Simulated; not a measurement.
How long does CCSD(T) take for C4H5B?

C4H5B (SMILES C=CC1=CB1) has 10 atoms, and is taken here as neutral and with spin multiplicity 1. A run at the CCSD(T)/def2-SVP level (95 basis functions) needed 8.7 s, on 2 threads of an Intel Xeon at 2.5 GHz (Skylake/Cascade Lake). Every run below took under ten seconds.

Neighbour distances: C–C 1.35 to 1.46 Å, B–C 1.48 to 1.50 Å, C–H 1.10 Å, B–H 1.20 Å. Single points, computed with an electronic-structure code. Each one ran with 2 threads of an Intel Xeon at 2.5 GHz (Skylake/Cascade Lake).

Method   Basis                       Energy (hartree)  Correlation energy (hartree)  Wall time  Notes
MP2      def2-TZVPP (225 functions)  −179.77028        −0.71667                      8.4 s      5 frozen orbitals
CCSD(T)  def2-SVP (95 functions)     −179.52342        −0.66356                      8.7 s      5 frozen orbitals

No ratio is drawn from the two times, since the runs differ in settings.

Another geometry was used too. Neighbour distances: C–C 1.33 to 1.44 Å, B–C 1.48 to 1.49 Å, C–H 1.07 to 1.09 Å, B–H 1.15 Å. Single point, computed with an electronic-structure code. Settings: def2-SVP (95 functions); no search from other starts. r²SCAN-D4 took 2.5 s on 2 threads of an Intel Xeon at 2.5 GHz (Skylake/Cascade Lake). Result: energy −179.94980 hartree.

The CCSD(T)/def2-SVP run was launched with:
    dft run input.yaml --threads 2 --pin off --max-ram 4350MiB --events-out events.jsonl --progress --plain --runs-dir runs

Times are wall-clock times, each measured once on a host shared with other jobs, which makes it rough. The program was a development build of December 2026, and later builds may differ in speed. Unless noted, its times include a search for a lower state from other starts. Results belong to these settings; their convergence is not shown here.
